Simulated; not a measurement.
# Cd15Te16: results and run times by method

The system is a supercell of composition Cd15Te16 with a charge of −1 per cell. A run at the HSE06 level (31 atoms, 1×1×1 shifted k mesh) finished in 77 s, on one NVIDIA H100 GPU and 2 threads of an AMD EPYC 7R13 (Zen 3), building on an earlier run. Every run below took under five minutes.

Cell: 31 atoms, edges of 11.356 Å, angles of 109.5°, 36.36 Å³ per atom. Single points with forces, computed with an electronic-structure code. Settings: a 1×1×1 shifted k mesh; spin-polarised; total moment held. Each run used one NVIDIA H100 GPU and 2 threads of an AMD EPYC 7R13 (Zen 3).
- LDA (plane waves to 420 eV with PAW (an earlier set)): 13 s; gap 0.02 eV, largest force 0.312 eV/Å, net moment 1.00 μB
- PBE (plane waves to 550 eV with PAW (an earlier set)): 5.3 s; gap 0.02 eV, largest force 0.052 eV/Å, net moment 1.00 μB
- r²SCAN (plane waves to 500 eV with PAW (an earlier set)): 11 s; gap 0.04 eV, largest force 0.153 eV/Å, net moment 1.00 μB
- HSE06 (plane waves to 420 eV with PAW (an earlier set); started from an earlier run; also populations, field gradients and analysis of states): 77 s; largest force 0.155 eV/Å

No ratio to PBE is drawn for r²SCAN or HSE06, since the runs differ in settings. At one k point in this cell, the results of HSE06 may be off.

Times are wall-clock times, each measured once on a host shared with other jobs, which makes it rough. Other jobs may have used the GPU too. The times of the program are those of a development build of December 2026. With spin, its times can include a search for a lower state. Gaps lie between the cell's highest filled and lowest empty level on the k mesh. The results hold for the settings shown, and need not be converged.
